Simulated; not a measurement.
# C2H5NO at 3 levels of theory: results, times and hardware

C2H5NO (SMILES NC=CO) has 9 atoms, and is taken here as neutral and with spin multiplicity 1. A run at the CCSD(T)/def2-TZVP level (154 basis functions) took 40 s, on 2 threads of an Intel Xeon at 2.5 GHz (Skylake/Cascade Lake). Every run below took under a minute.

Neighbour distances include: C–O 1.38 Å, C–N 1.40 Å, C–C 1.33 Å, O–H 0.96 Å. Single points, run with an electronic-structure code. Each one ran with 2 threads of an Intel Xeon at 2.5 GHz (Skylake/Cascade Lake).

| Method | Basis | Energy (hartree) | HOMO–LUMO gap (eV) | Wall time | Notes |
| --- | --- | --- | --- | --- | --- |
| r²SCAN-D4 | def2-SVP (81 functions) | −208.88229 | 5.08 | 1.8 s | no search from other starts |
| HF | STO-3G (25 functions) | −205.22435 | – | 0.26 s |  |

No cost ratio is given, since the runs differ in settings.

Another geometry was used too. Neighbour distances include: C–O 1.34 Å, C–N 1.44 Å, C–C 1.35 Å, O–H 0.98 Å. Single point, run with an electronic-structure code. Settings: def2-TZVP (154 functions). CCSD(T) (4 frozen orbitals) took 40 s on 2 threads of an Intel Xeon at 2.5 GHz (Skylake/Cascade Lake). Result: energy −208.83228 hartree, correlation energy −0.82283 hartree.

The CCSD(T)/def2-TZVP run was launched with `dft run input.yaml --threads 2 --pin off --max-ram 5220MiB --events-out events.jsonl --progress --plain --runs-dir runs`.

Each time is the wall time of a single run on a shared host, where other jobs can slow it. The program was a development build of December 2026, and later builds may differ in speed. Unless noted, its times include a search for a lower state from other starts. Results belong to these settings; their convergence is not shown here.
